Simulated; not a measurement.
# ZnGa14N16 at 4 levels of theory: results, times and hardware

The system is a supercell of composition ZnGa14N16 with a charge of −4 per cell. A run at the HSE06 level (31 atoms, 1×1×1 shifted k mesh) took 34 s, on 8 threads of an Arm Neoverse V2. Every run below took under a minute.

Cell: 31 atoms, edges of 6.437, 6.437 and 10.487 Å, angles of 90°, 90° and 120°, 12.14 Å³ per atom. Single points with forces, run with an electronic-structure code. Settings: no spin polarisation. Hardware for each run: 8 threads of an Arm Neoverse V2.
- LDA (plane waves to 420 eV with PAW (an earlier set); 1×1×1 shifted mesh): 2.5 s; gap 2.57 eV, largest force 0.519 eV/Å
- PBE (plane waves to 420 eV with PAW (an earlier set); 2×2×2 shifted mesh): 6.9 s; gap 1.43 eV, largest force 0.296 eV/Å
- r²SCAN (plane waves to 500 eV with PAW (an earlier set); 1×1×1 shifted mesh): 4.5 s; gap 3.07 eV, largest force 0.385 eV/Å
- HSE06 (plane waves to 420 eV with PAW (an earlier set); 1×1×1 shifted mesh): 34 s; gap 4.11 eV, largest force 0.449 eV/Å

At the same numerical settings on the same kind of machine, HSE06 took about 14 times as long as LDA. No ratio to LDA is drawn for r²SCAN, since the runs differ in settings. From LDA to HSE06 the gap goes from 2.57 to 4.11 eV. At one k point in this cell, the results of HSE06 may be off.

The HSE06 run was launched with `dft run input.yaml --threads 8 --pin off --max-ram 19783MiB --backend cpu --events-out ev --progress --plain --runs-dir out`.

Times are wall-clock times, each measured once on a host shared with other jobs, which makes it rough. The times of the program are those of a development build of December 2026. Gaps lie between the cell's highest filled and lowest empty level on the k mesh. The 1×1×1 mesh is coarse, and a denser one would cost more. The results hold for the settings shown, and need not be converged.
